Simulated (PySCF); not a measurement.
# C6H8AlF3 at 2 levels of theory: results, times and hardware

C6H8AlF3 (SMILES FC(F)=[C](F)[Al]1[CH2]CC[CH2]1) has 18 atoms, and is taken here as neutral and with spin multiplicity 1. An NMR calculation at the B3LYP/pcSseg-1 level (217 basis functions) took 70 s in PySCF, on 1 thread of an Arm Neoverse N1. Every run below took under five minutes.

Neighbour distances: Al–C 1.96 Å, C–F 1.30 to 1.35 Å, C–C 1.34 to 1.54 Å, C–H 1.10 to 1.11 Å. NMR calculations, computed with PySCF 2.14.0 (with in-house routines). Settings: pcSseg-1 (217 functions); density fitting. Each one ran with 1 thread of an Arm Neoverse N1.
- B3LYP: 70 s; mean C shielding 111.9 ppm, mean H shielding 30.38 ppm, HOMO–LUMO gap 5.47 eV
- PBE0 (also field gradients): 73 s; mean C shielding 118.6 ppm, mean H shielding 30.26 ppm, HOMO–LUMO gap 5.89 eV

No cost ratio is given, since the runs differ in settings.

Times are wall-clock times, each measured once on a host shared with other jobs, which makes it rough. Results belong to these settings; their convergence is not shown here.
